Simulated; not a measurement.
# Timings for C5HF3N2S: r²SCAN, CCSD(T) and more

C5HF3N2S (SMILES N#Cc1nc(C(F)(F)F)cs1) has 12 atoms, and is taken here as neutral and with spin multiplicity 1. A run at the CCSD(T)/def2-SVP level (163 basis functions) took 3.3 min, on 2 threads of an Arm Neoverse V1. Every run below took under five minutes.

Neighbour distances include: C–S 1.71 to 1.76 Å, C–F 1.34 Å, C–N 1.17 to 1.35 Å, C–C 1.38 to 1.51 Å. Single points, run with an electronic-structure code. Each one ran with 2 threads of an Arm Neoverse V1.

| Method | Basis | Energy (hartree) | Correlation energy (hartree) | Wall time | Notes |
| --- | --- | --- | --- | --- | --- |
| MP2 | def2-TZVPP (366 functions) | −996.95962 | −2.06401 | 41 s | 15 frozen orbitals |
| CCSD(T) | def2-SVP (163 functions) | −995.75607 | −1.71671 | 3.3 min | 15 frozen orbitals |

No cost ratio is given, since the runs differ in settings.

Another geometry was used too. Neighbour distances include: C–S 1.70 to 1.76 Å, C–F 1.34 Å, C–N 1.15 to 1.34 Å, C–C 1.37 to 1.50 Å. Single point, computed with an electronic-structure code. Settings: def2-SVP (163 functions); no search from other starts. r²SCAN-D4 took 4.5 s on 2 threads of an Arm Neoverse V1. Result: energy −997.44670 hartree, HOMO–LUMO gap 4.15 eV.

The CCSD(T)/def2-SVP run was launched with `dft run input.yaml --threads 2 --pin off --max-ram 5220MiB --events-out events.jsonl --progress --plain --runs-dir runs`.

Times are wall-clock times, each measured once on a host shared with other jobs, which makes it rough. The program was a development build of December 2026, and later builds may differ in speed. Unless noted, its times include a search for a lower state from other starts. Results belong to these settings; their convergence is not shown here.
